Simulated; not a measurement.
# How long does CCSD(T) take for LiBSiH4O?

LiBSiH4O (SMILES [Li][O]B[SiH3]) has 8 atoms, and is taken here as neutral and with spin multiplicity 1. A run at the CCSD(T)/def2-TZVPP level (179 basis functions) finished in 37 s, on 2 threads of an Arm Neoverse V2.

Neighbour distances include: B–Si 2.06 Å, B–O 1.31 Å, Li–O 1.63 Å, Si–H 1.50 Å. Single points, run with an electronic-structure code. Settings: def2-TZVPP (179 functions). Each one ran with 2 threads of an Arm Neoverse V2.

| Method | Energy (hartree) | Correlation energy (hartree) | HOMO–LUMO gap (eV) | Wall time | Notes |
| --- | --- | --- | --- | --- | --- |
| PBE-D4 | −399.31100 | – | – | 2.0 s |  |
| r²SCAN-D4 | −399.52230 | – | – | 4.4 s |  |
| B3LYP-D4 | −399.66011 | – | – | 2.9 s |  |
| PBE0-D4 | −399.35033 | – | 4.16 | 2.7 s |  |
| ωB97M-V | −399.53688 | – | – | 9.5 s |  |
| CCSD(T) | −398.94619 | −0.56640 | – | 37 s | 7 frozen orbitals |

At the same numerical settings on the same kind of machine, r²SCAN-D4 took about 2.2 times as long as PBE-D4, ωB97M-V about 4.7 times and CCSD(T) about 18 times.

The CCSD(T) run was launched with `dft run in.yaml --threads 2 --pin off --events-out ev --progress --plain --max-ram 4352MiB`.

Times are wall-clock times, each measured once on a shared host, where other jobs can slow it. The program was a development build of December 2026, and later builds may differ in speed. Unless noted, its times include a search for a lower state from other starts. The results hold for the settings shown, and need not be converged.
